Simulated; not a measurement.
# What PBE and r²SCAN cost for Gd2AlGe2

The system is a crystal of composition Gd2AlGe2. A relaxation of cell and atoms at the r²SCAN level (10 atoms, 6×6×4 k mesh) took 4.9 min, on 8 threads of an Arm Neoverse V2.

Starting cell: 10 atoms, space group C2/c, edges of 5.825, 5.825 and 7.794 Å, angles of 102.8°, 102.8° and 58.6°, 21.84 Å³ per atom. Relaxations of cell and atoms, run with an electronic-structure code. Further output: populations. Settings: a 6×6×4 k mesh; spin-polarised.
- PBE (plane waves to 420 eV with PAW): 3.4 min on 4 threads of an Arm Neoverse V2; relaxed volume 21.97 Å³/atom, no gap, net moment 29.16 μB
- r²SCAN (plane waves to 500 eV with PAW): 4.9 min on 8 threads of an Arm Neoverse V2; relaxed volume 21.68 Å³/atom, no gap, net moment 29.56 μB

No ratio is drawn from the two times, since the runs differ in hardware and settings.

The r²SCAN run was launched with `dft run input.yaml --threads 8 --pin off --max-ram 14336MiB --backend cpu --events-out ev --progress --plain --runs-dir out`.

Times are wall-clock times, each measured once on a shared host, where other jobs can slow it. The times of the program are those of a development build of December 2026. With spin, its times can include a search for a lower state. Some runs may not have reached the lowest state. The results hold for the settings shown, and need not be converged.
